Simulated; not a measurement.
# What PBE and CCSD(T) cost for Si4

Si4 has 4 atoms, and is taken here with a charge of +1 and with spin multiplicity 2. A run at the CCSD(T)/def2-TZVPP level (168 basis functions) needed 63 s, on 4 threads of an Arm Neoverse N1, building on an earlier run. Every run below took under five minutes.

Neighbour distances: Si–Si 2.18 to 2.25 Å. Single points, run with an electronic-structure code. Settings: unrestricted; no search from other starts; started from an earlier run. Each run used 4 threads of an Arm Neoverse N1.

| Method | Basis | Energy (hartree) | Correlation energy (hartree) | Wall time | Notes |
| --- | --- | --- | --- | --- | --- |
| PBE-D4 | def2-TZVP (148 functions) | −1156.98347 | – | 30 s | also forces |
| r²SCAN-D4 | def2-TZVP (148 functions) | −1157.43653 | – | 37 s |  |
| LC-ωPBE | def2-TZVP (148 functions) | −1157.09255 | – | 11 s |  |
| PBE0-D4 | def2-TZVP (148 functions) | −1157.05971 | – | 2.2 min |  |
| ωB97M-V | def2-TZVP (148 functions) | −1157.45507 | – | 44 s |  |
| CCSD(T) | def2-TZVPP (168 functions) | −1155.74240 | −0.41257 | 63 s | 20 frozen orbitals |

No ratio to PBE-D4/def2-TZVP is drawn for the higher levels, since the runs differ in settings. ⟨S²⟩ of the unrestricted determinant reaches 2.22, against 0.75 for a pure spin state. The T1 diagnostic reaches 0.074, so coupled cluster is less dependable here than usual.

The CCSD(T)/def2-TZVPP run was launched with `dft run in.yaml --threads 4 --pin off --events-out ev --progress --plain --max-ram 3916MiB`.

Each time is the wall time of a single run on a shared host, where other jobs can slow it. The program was a development build of December 2026, and later builds may differ in speed. Results belong to these settings; their convergence is not shown here.
